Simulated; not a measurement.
# Timings for Si2H4OCl: r²SCAN, CCSD(T) and more

Si2H4OCl (SMILES [SiH3]O[SiH+]Cl) has 8 atoms, and is taken here with a charge of +1 and with spin multiplicity 1. A run at the CCSD(T)/def2-SVP level (88 basis functions) took 12 s, on 1 thread of an AMD EPYC (Zen 3).

Neighbour distances: Si–Cl 1.98 Å, Si–O 1.56 to 1.76 Å, Si–H 1.47 to 1.48 Å. Single points, computed with an electronic-structure code. Each one ran with 1 thread of an AMD EPYC (Zen 3).

| Method | Basis | Energy (hartree) | Correlation energy (hartree) | HOMO–LUMO gap (eV) | Wall time | Notes |
| --- | --- | --- | --- | --- | --- | --- |
| PBE0 | def2-TZVPD (208 functions) | −1116.22080 | – | 6.33 | 28 s | also forces |
| MP2 | def2-TZVPP (213 functions) | −1115.12470 | −0.63825 | – | 17 s | 16 frozen orbitals |
| CCSD(T) | def2-SVP (88 functions) | −1114.56322 | −0.54903 | – | 12 s | 16 frozen orbitals |

No ratio to PBE0/def2-TZVPD is drawn for MP2/def2-TZVPP or CCSD(T)/def2-SVP, since the runs differ in settings.

Another geometry was used too. Neighbour distances: Si–Cl 1.93 Å, Si–O 1.55 to 1.75 Å, Si–H 1.44 to 1.46 Å. Single point, run with an electronic-structure code. Settings: def2-SVP (88 functions); no search from other starts. r²SCAN-D4 took 5.7 s on 1 thread of an AMD EPYC (Zen 3). Result: energy −1116.11086 hartree, HOMO–LUMO gap 4.84 eV.

The CCSD(T)/def2-SVP run was launched with `dft run input.yaml --threads 1 --pin off --max-ram 2610MiB --events-out events.jsonl --progress --plain --runs-dir runs`.

Each time is the wall time of a single run on a shared host, where other jobs can slow it. The times of the program are those of a development build of December 2026. Unless noted, its times include a search for a lower state from other starts. The results hold for the settings shown, and need not be converged.
